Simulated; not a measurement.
Timings for GaB: PBE, full CI and more

GaB has 2 atoms, and is taken here as neutral and with spin multiplicity 3, which need not be its ground state. A run at the full CI/cc-pVDZ level (41 basis functions) took 14 s, on 1 thread of an Arm Neoverse V2.

Neighbour distances: Ga–B 1.66 Å. The geometry need not be a minimum. Single points, run with an electronic-structure code. Settings: cc-pVDZ (41 functions). Each run used 1 thread of an Arm Neoverse V2.

Method          Energy (hartree)  Correlation energy (hartree)  Dipole (D)  Wall time  Notes
LDA             −1946.13934       –                             –           0.60 s     unrestricted
PBE             −1949.12188       –                             –           1.3 s      unrestricted
r²SCAN          −1949.42409       –                             0.95        3.6 s      unrestricted; also forces
HF              −1947.70603       –                             –           0.99 s     unrestricted
B3LYP           −1949.50147       –                             –           1.5 s      unrestricted
r²SCANh         −1949.41219       –                             –           3.5 s      unrestricted
ωB97M-V         −1949.32941       –                             1.11        7.0 s      unrestricted; also forces
B2PLYP          −1948.99473       –                             –           3.5 s      15 frozen orbitals; unrestricted
MP2             −1947.78091       −0.10593                      –           2.1 s      15 frozen orbitals; restricted open-shell
RPA@PBE         −1947.87327       −0.21793                      –           2.6 s      15 frozen orbitals; unrestricted
SC-NEVPT2(4,4)  −1947.79174       –                             –           1.7 s      frozen core; restricted open-shell
CCSD(T)         −1947.81970       −0.14472                      –           5.5 s      15 frozen orbitals; restricted open-shell; also forces
CCSDT(Q)        −1947.82198       −0.14700                      –           9.0 s      15 frozen orbitals; restricted open-shell
full CI         −1947.82215       –                             –           14 s       15 frozen orbitals; restricted open-shell

No ratio to PBE is drawn for the higher levels, because of different settings or searches for a lower state. ⟨S²⟩ of the unrestricted determinant reaches 2.75, against 2.00 for a pure spin state. CCSDT(Q) lies 2.28 millihartree below CCSD(T). The T1 diagnostic reaches 0.058, so coupled cluster is less dependable here than usual.

The full CI run was launched with:
    dft run in.yaml --threads 1 --pin off --events-out ev --progress --plain --max-ram 2393MiB

Times are wall-clock times, each measured once on a shared host, where other jobs can slow it. The times of the program are those of a development build of December 2026. Unless noted, its times include a search for a lower state from other starts. The results hold for the settings shown, and need not be converged.
